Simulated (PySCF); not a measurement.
How long does PBE0 take for C5H8FN2?

C5H8FN2 (SMILES CCn1c[nH+]cc1F) has 16 atoms, and is taken here with a charge of +1 and with spin multiplicity 1. A TDDFT calculation at the PBE0/def2-SVPD level (227 basis functions) needed 1.8 min in PySCF, on 1 thread of an Intel Xeon at 2.5 GHz. Every run below took under five minutes.

Neighbour distances include: C–F 1.31 Å, C–N 1.33 to 1.45 Å, C–C 1.37 to 1.52 Å, N–H 1.01 Å. TDDFT calculations with polarisability, run with PySCF 2.14.0 (with in-house routines). Settings: density fitting. Hardware for each run: 1 thread of an Intel Xeon at 2.5 GHz.

Method  Basis                      Lowest singlet excitation (eV)  HOMO–LUMO gap (eV)  Wall time  Notes
PW91    6-31G* (128 functions)     5.79                            4.83                51 s       6 singlets and 2 triplets; continuum solvent, benzene
PBE0    def2-SVPD (227 functions)  6.10                            6.82                1.8 min    6 singlets and 2 triplets; also fields on a grid

No cost ratio is given, since the runs differ in settings.

Times are wall-clock times, each measured once on a shared host, where other jobs can slow it. The results hold for the settings shown, and need not be converged.
